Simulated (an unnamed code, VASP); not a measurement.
# Timings for CoNiO2: PBE, r²SCAN and more

The system is a crystal of composition CoNiO2.

Starting cell: 4 atoms, space group R-3m, edges of 2.987, 2.987 and 5.174 Å, angles of 73.2°, 73.2° and 60°, 9.43 Å³ per atom. Relaxations of cell and atoms, computed with the unnamed code. Further output: populations. Settings: plane waves to 420 eV with PAW; spin-polarised. Each run used 4 threads of an AMD EPYC 9R45 (Zen 5).

| Method | k mesh | Relaxed volume (Å³/atom) | Gap (eV) | Net moment (μB) | Wall time | Notes |
| --- | --- | --- | --- | --- | --- | --- |
| PBE | 18×18×16 | 9.28 | none | 1.00 | 5.8 min |  |
| PBEsol+U | 12×12×10 | 9.31 | 2.20 | 1.00 | 95 s | U = 3.32 eV on Co, 6.2 eV on Ni |

No ratio is drawn from the two times, since the runs differ in settings.

Another cell: 4 atoms, space group R-3m, edges of 2.969, 2.969 and 5.131 Å, angles of 73.2°, 73.2° and 60°, 9.23 Å³ per atom. Single point with forces, stress and populations, computed with VASP 6.6.1. Settings: plane waves to 660 eV with PAW (Co, Ni, O); a 12×12×10 k mesh; spin-polarised; symmetry off; r²SCAN. Result: gap 0.82 eV, pressure −0.4 GPa, largest force 0.013 eV/Å, net moment 1.00 μB.

r²SCAN includes a first step with PBE.

Each step of the r²SCAN run was launched with `mpirun -np 1 vasp_std > vasp.out`.

Each time is the wall time of a single run on a host shared with other jobs, which makes it rough. The unnamed code was a development build of December 2026, and later builds may differ in speed. With spin, its times can include a search for a lower state. Gaps are read on the k mesh, which can miss the band edges. Some runs may not have reached the lowest state. Results belong to these settings; their convergence is not shown here.
